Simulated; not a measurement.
# Tl5H5: results and run times by method

Tl5H5 has 10 atoms, and is taken here with a charge of −1 and with spin multiplicity 2. A run at the RPA@PBE/def2-SVPD level (200 basis functions) needed 21 s, on 4 threads of an Arm Neoverse V2, building on an earlier run. Every run below took under a minute.

Neighbour distances: Tl–Tl 3.04 to 3.52 Å, Tl–H 1.83 to 2.14 Å. No bond of normal length joins Tl5H3, H and H, which come within 2.20 Å. Single points, computed with an electronic-structure code. Settings: unrestricted; core potential; started from an earlier run. Hardware for each run: 4 threads of an Arm Neoverse V2.
- PBE-D4 (def2-SVP, 155 functions): 9.0 s; energy −865.84246 hartree
- r²SCAN-D4 (def2-SVP, 155 functions; no search from other starts): 12 s; energy −866.06345 hartree
- PBE0-D4 (def2-SVP, 155 functions; no search from other starts): 8.5 s; energy −865.65632 hartree
- ωB97M-V (def2-SVP, 155 functions; no search from other starts): 27 s; energy −865.21635 hartree
- MP2 (def2-SVPD, 200 functions; 20 frozen orbitals; no search from other starts): 9.5 s; energy −860.98381 hartree, correlation energy −0.53733 hartree
- RPA@PBE (def2-SVPD, 200 functions; 20 frozen orbitals; no search from other starts): 21 s; energy −861.30707 hartree, correlation energy −0.95387 hartree

No ratio to PBE-D4/def2-SVP is drawn for the higher levels, since the runs differ in settings. The highest filled level lies above zero in at least one run, where the extra charge is then held only by the finite basis.

The RPA@PBE/def2-SVPD run was launched with `dft run in.yaml --threads 4 --pin off --events-out ev --progress --plain --max-ram 4787MiB`.

Times are wall-clock times, each measured once on a shared host, where other jobs can slow it. The program was a development build of December 2026, and later builds may differ in speed. Unless noted, its times include a search for a lower state from other starts. Results belong to these settings; their convergence is not shown here.
